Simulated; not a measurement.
# Na8F8 at 2 levels of theory: results, times and hardware

Na8F8 has 16 atoms, and is taken here as neutral and with spin multiplicity 3, which need not be its ground state. A run at the PBE0-D4/def2-SVP level (232 basis functions) needed 92 s, on 4 threads of an Arm Neoverse V2.

Neighbour distances: Na–Na 2.96 to 3.16 Å, Na–F 2.12 to 2.27 Å. Single points, run with an electronic-structure code. Settings: def2-SVP (232 functions); unrestricted; no search from other starts. Hardware for each run: 4 threads of an Arm Neoverse V2.

| Method | Energy (hartree) | Wall time | Notes |
| --- | --- | --- | --- |
| PBE-D4 | −2095.07090 | 72 s | started from an earlier run |
| PBE0-D4 | −2095.13893 | 92 s |  |

No ratio is drawn from the two times, since the runs differ in settings.

The PBE0-D4 run was launched with `dft run in.yaml --threads 4 --pin off --events-out ev --progress --plain --max-ram 6963MiB`.

Times are wall-clock times, each measured once on a host shared with other jobs, which makes it rough. The program was a development build of December 2026, and later builds may differ in speed. Results belong to these settings; their convergence is not shown here.
